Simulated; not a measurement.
# What HF and r²SCAN cost for C4H9NO2S

C4H9NO2S (SMILES CC(C=N)S(C)(=O)=O) has 17 atoms, and is taken here as neutral and with spin multiplicity 1. A run at the r²SCAN-D4/def2-SVP level (161 basis functions) finished in 1.4 s, on 4 threads of an Intel Xeon Platinum 8488C (Sapphire Rapids). Every run below took under ten seconds.

Neighbour distances include: S–O 1.44 Å, C–S 1.81 to 1.85 Å, C–N 1.26 Å, C–C 1.48 to 1.51 Å. Single points, computed with an electronic-structure code. Each one ran with 4 threads of an Intel Xeon Platinum 8488C (Sapphire Rapids).

| Method | Basis | Energy (hartree) | Wall time | Notes |
| --- | --- | --- | --- | --- |
| r²SCAN-D4 | def2-SVP (161 functions) | −760.53078 | 1.4 s | no search from other starts |
| HF | STO-3G (53 functions) | −749.03035 | 0.26 s |  |

No cost ratio is given, since the runs differ in settings.

The r²SCAN-D4/def2-SVP run was launched with `dft run input.yaml --threads 4 --pin off --max-ram 7830MiB --events-out events.jsonl --progress --plain --runs-dir runs`.

Each time is the wall time of a single run on a host shared with other jobs, which makes it rough. The program was a development build of December 2026, and later builds may differ in speed. Unless noted, its times include a search for a lower state from other starts. The results hold for the settings shown, and need not be converged.
